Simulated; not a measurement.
# The cost of calculations on CH2Cl2FSi

CH2Cl2FSi (SMILES FC[Si](Cl)Cl) has 7 atoms, and is taken here as neutral and with spin multiplicity 2. A run at the r²SCAN-D4/def2-SVP level (92 basis functions) finished in 1.5 s, on 2 threads of an Intel Xeon 6975P-C (Granite Rapids). Every run below took under ten seconds.

Neighbour distances: Si–Cl 2.02 to 2.04 Å, Si–C 1.94 Å, C–F 1.37 Å, C–H 1.09 to 1.10 Å. Single points, run with an electronic-structure code. Settings: unrestricted. Each run used 2 threads of an Intel Xeon 6975P-C (Granite Rapids).
- r²SCAN-D4 (def2-SVP, 92 functions; no search from other starts): 1.5 s; energy −1348.45377 hartree
- HF (STO-3G, 39 functions): 0.18 s; energy −1331.43864 hartree

No cost ratio is given, since the runs differ in settings.

The r²SCAN-D4/def2-SVP run was launched with `dft run input.yaml --threads 2 --pin off --max-ram 4350MiB --events-out events.jsonl --progress --plain --runs-dir runs`.

Times are wall-clock times, each measured once on a shared host, where other jobs can slow it. The times of the program are those of a development build of December 2026. Unless noted, its times include a search for a lower state from other starts. Results belong to these settings; their convergence is not shown here.
